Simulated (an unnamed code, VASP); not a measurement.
# Li2SeO4: results and run times by method

The system is a periodic cell of composition Li2SeO4. A run at the r²SCAN level (42 atoms, 3×3×3 k mesh) took 3.1 min in the unnamed code, on 1 thread of an Arm Neoverse V1.

Cell: 42 atoms, space group R-3, edges of 8.587 Å, angles of 100.9°, 14.15 Å³ per atom. Single points with forces, stress, populations and field gradients, run with the unnamed code. Settings: a 3×3×3 k mesh; no spin polarisation. Each one ran with 1 thread of an Arm Neoverse V1.
- PBE (plane waves to 420 eV with PAW): 92 s; gap 3.60 eV, pressure −1.1 GPa, largest force 0.330 eV/Å
- r²SCAN (plane waves to 500 eV with PAW): 3.1 min; gap 4.21 eV, pressure −5.0 GPa, largest force 1.023 eV/Å

No cost ratio is given, since the runs differ in settings.

The cell is the same as above. Single point with forces, stress and field gradients, computed with VASP 6.6.1. Settings: plane waves to 520 eV with PAW (Li_sv, O, Se); a 3×3×3 k mesh; no spin polarisation. r²SCAN result: gap 4.21 eV, largest force 0.761 eV/Å.

The forces show that the atoms are well away from equilibrium.

The r²SCAN (unnamed code) run was launched with `dft run input.yaml --threads 1 --pin off --max-ram 2560MiB --backend cpu --events-out ev --progress --plain --runs-dir out`.

Times are wall-clock times, each measured once on a shared host, where other jobs can slow it. The unnamed code was a development build of December 2026, and later builds may differ in speed. Gaps are read on the k mesh, which can miss the band edges. Results belong to these settings; their convergence is not shown here.
